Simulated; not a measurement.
# ZnGaSi2H3 at 2 levels of theory: results, times and hardware

ZnGaSi2H3 has 7 atoms, and is taken here as neutral and with spin multiplicity 1. A run at the r²SCAN-D4/def2-SVP level (114 basis functions) took 1.6 s, on 2 threads of an Intel Xeon 6975P-C (Granite Rapids). Every run below took under ten seconds.

Neighbour distances: Zn–Ga 2.70 Å, Ga–Si 2.41 to 2.43 Å, Zn–Si 2.46 Å, Si–H 1.52 to 1.58 Å. No bond of normal length joins ZnGaSi2H2 and H, which come within 2.16 Å. Single points, computed with an electronic-structure code. Each run used 2 threads of an Intel Xeon 6975P-C (Granite Rapids).
- r²SCAN-D4 (def2-SVP, 114 functions; no search from other starts): 1.6 s; energy −4284.14885 hartree, HOMO–LUMO gap 1.30 eV
- HF (STO-3G, 57 functions): 3.0 s; energy −4230.88535 hartree

No ratio is drawn from the two times, since the runs differ in settings.

The r²SCAN-D4/def2-SVP run was launched with `dft run input.yaml --threads 2 --pin off --max-ram 4350MiB --events-out events.jsonl --progress --plain --runs-dir runs`.

Times are wall-clock times, each measured once on a shared host, where other jobs can slow it. The times of the program are those of a development build of December 2026. Unless noted, its times include a search for a lower state from other starts. The results hold for the settings shown, and need not be converged.
